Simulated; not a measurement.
# How long does CCSD(T) take for C4H9FO2?

C4H9FO2 (SMILES CC(F)OCCO) has 16 atoms, and is taken here as neutral and with spin multiplicity 1. A run at the CCSD(T)/def2-SVP level (143 basis functions) needed 37 s, on 4 threads of an Arm Neoverse V1. Every run below took under a minute.

Neighbour distances include: C–F 1.38 Å, C–O 1.37 to 1.41 Å, C–C 1.50 to 1.51 Å, O–H 0.97 Å. Single points, computed with an electronic-structure code. Hardware for each run: 4 threads of an Arm Neoverse V1.

| Method | Basis | Energy (hartree) | Correlation energy (hartree) | Wall time | Notes |
| --- | --- | --- | --- | --- | --- |
| MP2 | def2-TZVPP (343 functions) | −407.45132 | −1.41132 | 12 s | 7 frozen orbitals |
| CCSD(T) | def2-SVP (143 functions) | −406.76398 | −1.20552 | 37 s | 7 frozen orbitals |

No ratio is drawn from the two times, since the runs differ in settings.

Another geometry was used too. Neighbour distances include: C–F 1.39 Å, C–O 1.37 to 1.42 Å, C–C 1.52 to 1.53 Å, O–H 0.96 Å. Single point, computed with an electronic-structure code. Settings: def2-SVP (143 functions); no search from other starts. r²SCAN-D4 took 2.1 s on 4 threads of an Arm Neoverse V1. Result: energy −407.60078 hartree.

The CCSD(T)/def2-SVP run was launched with `dft run input.yaml --threads 4 --pin off --max-ram 7830MiB --events-out events.jsonl --progress --plain --runs-dir runs`.

Each time is the wall time of a single run on a host shared with other jobs, which makes it rough. The times of the program are those of a development build of December 2026. Unless noted, its times include a search for a lower state from other starts. The results hold for the settings shown, and need not be converged.
